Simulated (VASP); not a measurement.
# What PBE and r²SCAN cost for Ag2CdGeO4

The system is a crystal of composition Ag2CdGeO4. A run at the r²SCAN level (16 atoms, 4×5×5 k mesh) needed 49 min in VASP, with 1 MPI rank on an Intel Xeon (Emerald Rapids).

Cell: 16 atoms, space group Pc, edges of 7.451, 5.865 and 5.751 Å, angles of 90°, 89.8° and 90°, 15.71 Å³ per atom. Single point with forces and stress, computed with VASP 6.6.1. Settings: plane waves to 600 eV with PAW (Ag, Cd, Ge_d, O); a 4×5×5 k mesh; no spin polarisation. PBE took 17 min with 1 MPI rank on an AMD EPYC (Zen 5). Result: gap 0.02 eV, pressure 4.9 GPa, largest force 7.808 eV/Å.

The forces show that the atoms are well away from equilibrium.

Another cell: 16 atoms, space group Pc, edges of 7.310, 5.754 and 5.642 Å, angles of 90°, 89.8° and 90°, 14.83 Å³ per atom. Single point with forces and stress, run with VASP 6.6.1. Settings: plane waves to 660 eV with PAW (Ag, Cd, Ge_d, O); a 4×5×5 k mesh; no spin polarisation. r²SCAN took 49 min with 1 MPI rank on an Intel Xeon (Emerald Rapids). Result: gap 0.03 eV, pressure 8.0 GPa, largest force 9.413 eV/Å.

The forces show that the atoms are well away from equilibrium. The time of r²SCAN includes a first step with PBE, which took 18 min.

Each step of the r²SCAN run was launched with `mpirun -np 1 vasp_std > vasp.out`.

Each time is the wall time of a single run on a host shared with other jobs, which makes it rough. Gaps are read on the k mesh, which can miss the band edges. Results belong to these settings; their convergence is not shown here.
